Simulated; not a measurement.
# KSnH2OF: results and run times by method

KSnH2OF has 6 atoms, and is taken here as neutral and with spin multiplicity 1. A run at the r²SCAN-D4/def2-SVP level (88 basis functions) took 2.4 s, on 2 threads of an Arm Neoverse V1. Every run below took under ten seconds.

Neighbour distances include: K–Sn 3.17 Å, Sn–F 2.20 Å, Sn–O 2.09 Å, K–F 2.21 Å. Single points, run with an electronic-structure code. Each one ran with 2 threads of an Arm Neoverse V1.
- r²SCAN-D4 (def2-SVP, 88 functions; no search from other starts; core potential): 2.4 s; energy −990.30064 hartree
- HF (STO-3G, 52 functions): 0.50 s; energy −6729.34056 hartree

No ratio is drawn from the two times, since the runs differ in settings.

The r²SCAN-D4/def2-SVP run was launched with `dft run input.yaml --threads 2 --pin off --max-ram 4350MiB --events-out events.jsonl --progress --plain --runs-dir runs`.

Times are wall-clock times, each measured once on a host shared with other jobs, which makes it rough. The program was a development build of December 2026, and later builds may differ in speed. Unless noted, its times include a search for a lower state from other starts. Results belong to these settings; their convergence is not shown here.
